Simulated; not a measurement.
# W18SeS35: results and run times by method

The system is a supercell of composition W18SeS35. A run at the HSE06 level (54 atoms, 1×1×1 shifted k mesh) needed 2.4 min, on 8 threads of an Arm Neoverse V2, building on an earlier run. Every run below took under five minutes.

Cell: 54 atoms, edges of 9.381, 9.381 and 12.165 Å, angles of 90°, 90° and 120°, 17.17 Å³ per atom. Single points with forces, computed with an electronic-structure code. Settings: a 1×1×1 shifted k mesh; no spin polarisation. Each one ran with 8 threads of an Arm Neoverse V2.

| Method | Basis | Gap (eV) | Largest force (eV/Å) | Wall time | Notes |
| --- | --- | --- | --- | --- | --- |
| PBE | PAW (an earlier set), 550 eV | 1.86 | 0.029 | 15 s |  |
| r²SCAN | PAW (an earlier set), 500 eV | 2.00 | 0.401 | 17 s |  |
| HSE06 | PAW (an earlier set), 420 eV | – | 0.621 | 2.4 min | started from an earlier run; also populations and analysis of states |

No ratio to PBE is drawn for r²SCAN or HSE06, since the runs differ in settings. At one k point in this cell, the results of HSE06 may be off.

The HSE06 run was launched with `dft run input.yaml --threads 8 --pin off --max-ram 18841MiB --backend cpu --events-out ev --progress --plain --runs-dir out`.

Times are wall-clock times, each measured once on a host shared with other jobs, which makes it rough. The program was a development build of December 2026, and later builds may differ in speed. Gaps lie between the cell's highest filled and lowest empty level on the k mesh. The 1×1×1 mesh is coarse, and a denser one would cost more. The results hold for the settings shown, and need not be converged.
